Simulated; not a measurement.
What r²SCAN and MP2 cost for CHF3Si2

CHF3Si2 (SMILES F[Si+]=C[Si](F)F) has 7 atoms, and is taken here with a charge of +1 and with spin multiplicity 2. A run at the MP2/def2-TZVPP level (222 basis functions) took 21 s, on 2 threads of an Intel Xeon Platinum 8259CL (Cascade Lake). Every run below took under a minute.

Neighbour distances: Si–F 1.57 to 1.59 Å, Si–C 1.73 to 1.75 Å, C–H 1.10 Å. Single points, run with an electronic-structure code. Settings: unrestricted. Hardware for each run: 2 threads of an Intel Xeon Platinum 8259CL (Cascade Lake).

Method   Basis                       Energy (hartree)  Correlation energy (hartree)  Wall time  Notes
PBE0     def2-TZVPD (252 functions)  −916.62548        –                             22 s       also forces
MP2      def2-TZVPP (222 functions)  −915.72767        −1.07685                      21 s       14 frozen orbitals
CCSD(T)  def2-SVP (97 functions)     −914.85812        −0.86668                      26 s       14 frozen orbitals

No ratio to PBE0/def2-TZVPD is drawn for MP2/def2-TZVPP or CCSD(T)/def2-SVP, since the runs differ in settings.

Another geometry was used too. Neighbour distances: Si–F 1.56 to 1.58 Å, Si–C 1.79 to 1.82 Å, C–H 1.09 Å. Single point, run with an electronic-structure code. Settings: def2-SVP (97 functions); unrestricted; no search from other starts. r²SCAN-D4 took 3.9 s on 2 threads of an Intel Xeon Platinum 8259CL (Cascade Lake). Result: energy −916.35688 hartree.

The MP2/def2-TZVPP run was launched with:
    dft run input.yaml --threads 2 --pin off --max-ram 4350MiB --events-out events.jsonl --progress --plain --runs-dir runs

Each time is the wall time of a single run on a shared host, where other jobs can slow it. The times of the program are those of a development build of December 2026. Unless noted, its times include a search for a lower state from other starts. The results hold for the settings shown, and need not be converged.
